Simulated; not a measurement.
# How long does HSE06 take for Li2SnSiS4?

The system is a crystal of composition Li2SnSiS4. A run at the HSE06 level (8 atoms, 4×4×4 k mesh) took 2.3 min, on 4 threads of an Arm Neoverse V1. Every run below took under five minutes.

Cell: 8 atoms, space group I-42m, edges of 5.954 Å, angles of 114.4°, 114.4° and 99.9°, 19.90 Å³ per atom. Single points with forces, stress and bands on a path, computed with an electronic-structure code. Settings: no spin polarisation. Each run used 4 threads of an Arm Neoverse V1.
- PBE (plane waves to 420 eV with PAW; 6×6×6 mesh; also fields on a grid): 10 s; gap 1.95 eV, pressure 1.1 GPa, largest force 0.202 eV/Å
- r²SCAN (plane waves to 500 eV with PAW; 6×6×6 mesh; also fields on a grid): 11 s; gap 2.22 eV, pressure 0.0 GPa, largest force 0.002 eV/Å
- HSE06 (plane waves to 420 eV with PAW; 4×4×4 mesh): 2.3 min; gap 2.71 eV, pressure −0.3 GPa, largest force 0.035 eV/Å
- PBE0 (plane waves to 420 eV with PAW; 4×4×4 mesh; also fields on a grid): 2.3 min; gap 3.36 eV, pressure −0.4 GPa, largest force 0.048 eV/Å

No ratio to PBE is drawn for r²SCAN, HSE06 or PBE0, since the runs differ in settings.

Starting cell: 8 atoms, space group I-42m, edges of 5.986 Å, angles of 114.6°, 114.6° and 99.7°, 20.20 Å³ per atom. Relaxation of cell and atoms, run with an electronic-structure code. Further output: fields on a grid. Settings: plane waves to 500 eV with PAW; a 6×6×6 k mesh; no spin polarisation. r²SCAN took 30 s on 4 threads of an Arm Neoverse V1. Result: relaxed volume 19.90 Å³/atom, gap 2.22 eV.

The HSE06 run was launched with `dft run input.yaml --threads 4 --pin off --max-ram 5529MiB --backend cpu --events-out ev --progress --plain --runs-dir out`.

Times are wall-clock times, each measured once on a host shared with other jobs, which makes it rough. The program was a development build of December 2026, and later builds may differ in speed. Gaps are read on the k mesh, which can miss the band edges. Results belong to these settings; their convergence is not shown here.
